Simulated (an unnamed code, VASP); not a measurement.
How long does r²SCAN take for LuAl3Sb4?

The system is a crystal of composition LuAl3Sb4. A relaxation of cell and atoms at the r²SCAN+rVV10 level (8 atoms, 6×6×6 k mesh) needed 93 s in the unnamed code, on 4 threads of an Arm Neoverse V1.

Starting cell: 8 atoms, space group I4/mmm, edges of 7.084 Å, angles of 131.3°, 131.3° and 71.3°, 24.54 Å³ per atom. Relaxation of cell and atoms, run with the unnamed code. Settings: plane waves to 500 eV with PAW; a 6×6×6 k mesh; no spin polarisation. r²SCAN+rVV10 took 93 s on 4 threads of an Arm Neoverse V1. Result: relaxed volume 24.84 Å³/atom, no gap.

The cell is the same as at the start above. Single point with forces and stress, run with VASP 6.6.1. Settings: plane waves to 600 eV with PAW (Al, Lu, Sb); a 6×6×6 k mesh; no spin polarisation; PBEsol with 1 MPI rank on an AMD EPYC (Zen 5). Result: no gap, pressure 0.3 GPa, largest force 0.007 eV/Å.

The r²SCAN+rVV10 run was launched with:
    dft run input.yaml --threads 4 --pin off --max-ram 4608MiB --backend cpu --events-out ev --progress --plain --runs-dir out

Each time is the wall time of a single run on a shared host, where other jobs can slow it. The times of the unnamed code are those of a development build of December 2026. The results hold for the settings shown, and need not be converged.
